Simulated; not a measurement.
# What HF and r²SCAN cost for AlSiNH4F2

AlSiNH4F2 (SMILES N[Si+](F)[AlH2-][F]) has 9 atoms, and is taken here as neutral and with spin multiplicity 1. A run at the r²SCAN-D4/def2-SVP level (98 basis functions) finished in 0.88 s, on 2 threads of an Intel Xeon 6975P-C (Granite Rapids).

Neighbour distances include: Al–Si 2.51 Å, Si–F 1.61 Å, Al–F 1.66 Å, Si–N 1.70 Å. Single points, run with an electronic-structure code. Each one ran with 2 threads of an Intel Xeon 6975P-C (Granite Rapids).

| Method | Basis | Energy (hartree) | HOMO–LUMO gap (eV) | Wall time | Notes |
| --- | --- | --- | --- | --- | --- |
| r²SCAN-D4 | def2-SVP (98 functions) | −788.34779 | 3.73 | 0.88 s | no search from other starts |
| HF | STO-3G (37 functions) | −776.80259 | – | 0.12 s |  |

No cost ratio is given, since the runs differ in settings.

The r²SCAN-D4/def2-SVP run was launched with `dft run input.yaml --threads 2 --pin off --max-ram 4350MiB --events-out events.jsonl --progress --plain --runs-dir runs`.

Times are wall-clock times, each measured once on a host shared with other jobs, which makes it rough. The program was a development build of December 2026, and later builds may differ in speed. Unless noted, its times include a search for a lower state from other starts. The results hold for the settings shown, and need not be converged.
